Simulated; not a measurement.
# C2H7BFNO: results and run times by method

C2H7BFNO (SMILES CN(C)B(O)F) has 13 atoms, and is taken here as neutral and with spin multiplicity 1. A run at the CCSD(T)/def2-TZVPP level (284 basis functions) finished in 15 s, on one NVIDIA H100 GPU and 2 threads of an AMD EPYC 7R13 (Zen 3). Every run below took under a minute.

Neighbour distances include: B–F 1.34 Å, C–N 1.44 Å, B–O 1.36 Å, B–N 1.41 Å. Single points, computed with an electronic-structure code. Each one ran with one NVIDIA H100 GPU and 2 threads of an AMD EPYC 7R13 (Zen 3).

| Method | Basis | Energy (hartree) | Correlation energy (hartree) | HOMO–LUMO gap (eV) | Dipole (D) | Wall time | Notes |
| --- | --- | --- | --- | --- | --- | --- | --- |
| LDA | def2-TZVPP (284 functions) | −332.73711 | – | 5.27 | – | 12 s |  |
| BLYP-D4 | def2-TZVPP (284 functions) | −335.30618 | – | 5.20 | – | 13 s |  |
| B97M-V | def2-TZVPP (284 functions) | −335.32988 | – | 5.90 | – | 14 s |  |
| r²SCAN-D4 | def2-TZVPP (284 functions) | −335.21264 | – | 6.25 | 3.39 | 15 s | also forces |
| BHLYP-D4 | def2-TZVPP (284 functions) | −335.23129 | – | 9.43 | – | 14 s |  |
| HSE06-D4 | def2-TZVPP (284 functions) | −335.00305 | – | 6.75 | – | 16 s |  |
| PBE0-D4 | def2-TZVPP (284 functions) | −335.02041 | – | 7.53 | – | 15 s |  |
| PBE-QIDH | def2-TZVPP (284 functions) | −334.97279 | – | – | – | 14 s | 6 frozen orbitals |
| MP2 | def2-QZVPP (552 functions) | −334.78849 | −1.22981 | – | – | 17 s | 6 frozen orbitals |
| RPA@PBE | def2-TZVPP (284 functions) | −335.28881 | −1.80981 | – | – | 18 s | 6 frozen orbitals |
| CCSD(T) | def2-TZVPP (284 functions) | −334.76262 | −1.21964 | – | – | 15 s | 6 frozen orbitals |

No ratio to LDA/def2-TZVPP is drawn for the higher levels, because of different settings or a GPU on a shared host. A busy host probably lengthened the run of LDA/def2-TZVPP.

The CCSD(T)/def2-TZVPP run was launched with `dft run in.yaml --threads 2 --pin off --events-out ev --progress --plain --max-ram 32768MiB --backend cuda --devices 0, --max-vram 18GiB`.

Each time is the wall time of a single run on a host shared with other jobs, which makes it rough. Other jobs may have used the GPU too. The program was a development build of December 2026, and later builds may differ in speed. Unless noted, its times include a search for a lower state from other starts. Results belong to these settings; their convergence is not shown here.
